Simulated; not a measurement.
YO2: results and run times by method

YO2 has 3 atoms, and is taken here with a charge of +1 and with spin multiplicity 1. A run at the PBE0-D4/def2-SVP level (59 basis functions) needed 2.0 s, on 2 threads of an Intel Xeon at 2.5 GHz (Skylake/Cascade Lake).

Neighbour distances: Y–O 1.92 Å, O–O 1.47 Å. Single points, computed with an electronic-structure code. Settings: core potential. Each one ran with 2 threads of an Intel Xeon at 2.5 GHz (Skylake/Cascade Lake).

Method     Basis                    Energy (hartree)  Wall time  Notes
LDA        def2-TZVPP               −187.39552        1.9 s
PBE-D4     def2-TZVPP               −188.42377        3.3 s
r²SCAN-D4  def2-TZVPP               −188.50490        4.9 s
B3LYP-D4   def2-TZVPP               −188.56333        3.9 s
PBE0-D4    def2-SVP (59 functions)  −188.18706        2.0 s
ωB97M-V    def2-TZVPP               −188.43928        9.7 s
B2PLYP     def2-TZVPP               −188.38411        7.1 s      2 frozen orbitals

At the same numerical settings on the same kind of machine, r²SCAN-D4/def2-TZVPP took about 1.5 times as long as PBE-D4/def2-TZVPP, ωB97M-V/def2-TZVPP about 3.0 times and B2PLYP/def2-TZVPP about 2.2 times. No ratio to PBE-D4/def2-TZVPP is drawn for PBE0-D4/def2-SVP, since the runs differ in settings.

The PBE0-D4/def2-SVP run was launched with:
    dft run input.yaml --threads 2 --pin off --max-ram 5120MiB --backend cpu --events-out ev --progress --plain --runs-dir out

Times are wall-clock times, each measured once on a host shared with other jobs, which makes it rough. The times of the program are those of a development build of December 2026. Unless noted, its times include a search for a lower state from other starts. The results hold for the settings shown, and need not be converged.
